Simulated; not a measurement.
C3H6O2SSi: results and run times by method

C3H6O2SSi (SMILES C=C1O[SiH2]OCS1) has 13 atoms, and is taken here as neutral and with spin multiplicity 1. A run at the CCSD(T)/def2-SVP level (136 basis functions) finished in 28 s, on 2 threads of an Intel Xeon at 2.7 GHz. Every run below took under a minute.

Neighbour distances include: C–S 1.80 to 1.86 Å, Si–O 1.68 to 1.70 Å, C–O 1.37 to 1.41 Å, C–C 1.35 Å. Single points, computed with an electronic-structure code. Hardware for each run: 2 threads of an Intel Xeon at 2.7 GHz.

Method   Basis                       Energy (hartree)  Correlation energy (hartree)  Wall time  Notes
MP2      def2-TZVPP (323 functions)  −954.70711        −1.24459                      25 s       15 frozen orbitals
CCSD(T)  def2-SVP (136 functions)    −953.97376        −1.07829                      28 s       15 frozen orbitals

No ratio is drawn from the two times, since the runs differ in settings.

Another geometry was used too. Neighbour distances include: C–S 1.78 to 1.83 Å, Si–O 1.64 Å, C–O 1.34 to 1.38 Å, C–C 1.33 Å. Single point, computed with an electronic-structure code. Settings: def2-SVP (136 functions); no search from other starts. r²SCAN-D4 took 2.5 s on 2 threads of an Intel Xeon at 2.7 GHz. Result: energy −955.48089 hartree.

The CCSD(T)/def2-SVP run was launched with:
    dft run input.yaml --threads 2 --pin off --max-ram 5220MiB --events-out events.jsonl --progress --plain --runs-dir runs

Times are wall-clock times, each measured once on a host shared with other jobs, which makes it rough. The times of the program are those of a development build of December 2026. Unless noted, its times include a search for a lower state from other starts. Results belong to these settings; their convergence is not shown here.
